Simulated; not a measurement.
How long does CCSD(T) take for NHO?

NHO has 3 atoms, and is taken here as neutral and with spin multiplicity 5, which need not be its ground state. A run at the CCSD(T)/def2-QZVPP level (144 basis functions) took 59 s, on 4 threads of an Arm Neoverse V1. Every run below took under five minutes.

Neighbour distances: N–O 1.31 Å, O–H 0.97 Å. Single points, computed with an electronic-structure code. Settings: unrestricted.

Method    Basis                       Energy (hartree)  Correlation energy (hartree)  Wall time  Hardware                                            Notes
BLYP      cc-pVDZ (33 functions)      −130.05897        –                             1.7 s      1 thread, AMD EPYC 7R13 (Zen 3)
PBE       cc-pVDZ (33 functions)      −129.94141        –                             1.8 s      1 thread, AMD EPYC 7R13 (Zen 3)
r²SCAN    cc-pVDZ (33 functions)      −130.02483        –                             2.3 s      1 thread, AMD EPYC 7R13 (Zen 3)
HF        cc-pVDZ (33 functions)      −129.49654        –                             0.24 s     1 thread, AMD EPYC 7R13 (Zen 3)
B3LYP     cc-pVDZ (33 functions)      −130.08059        –                             0.52 s     1 thread, AMD EPYC 7R13 (Zen 3)
PBE0      cc-pVDZ (33 functions)      −129.94676        –                             0.52 s     1 thread, AMD EPYC 7R13 (Zen 3)
ωB97M-V   cc-pVDZ (33 functions)      −130.03474        –                             3.2 s      1 thread, AMD EPYC 7R13 (Zen 3)
B2PLYP    cc-pVDZ (33 functions)      −129.96652        –                             1.1 s      1 thread, AMD EPYC 7R13 (Zen 3)                     2 frozen orbitals
RPA@PBE   cc-pVDZ (33 functions)      −129.90132        −0.46241                      2.5 s      1 thread, AMD EPYC 7R13 (Zen 3)                     2 frozen orbitals
CCSD(T)   cc-pVDZ (33 functions)      −129.77038        −0.27384                      1.8 s      1 thread, AMD EPYC 7R13 (Zen 3)                     2 frozen orbitals
CCSD(T)   def2-QZVPP (144 functions)  −129.94125        −0.37548                      59 s       4 threads, Arm Neoverse V1                          2 frozen orbitals
CCSDT(Q)  cc-pVDZ (33 functions)      −129.77150        −0.27495                      11 s       1 thread, AMD EPYC 7R13 (Zen 3)                     2 frozen orbitals
CCSDTQ    cc-pVDZ (33 functions)      −129.77150        −0.27495                      64 s       1 × NVIDIA H100 + 2 threads, AMD EPYC 7R13 (Zen 3)  2 frozen orbitals

No ratio to PBE/cc-pVDZ is drawn for the higher levels, because of different hardware or settings or searches for a lower state. CCSDTQ/cc-pVDZ lies 1.12 millihartree below CCSD(T)/cc-pVDZ.

The CCSD(T)/def2-QZVPP run was launched with:
    dft run in.yaml --threads 4 --pin off --events-out ev --progress --plain --max-ram 9574MiB

Each time is the wall time of a single run on a host shared with other jobs, which makes it rough. Other jobs may have used the GPU too. The times of the program are those of a development build of December 2026. Unless noted, its times include a search for a lower state from other starts. Results belong to these settings; their convergence is not shown here.
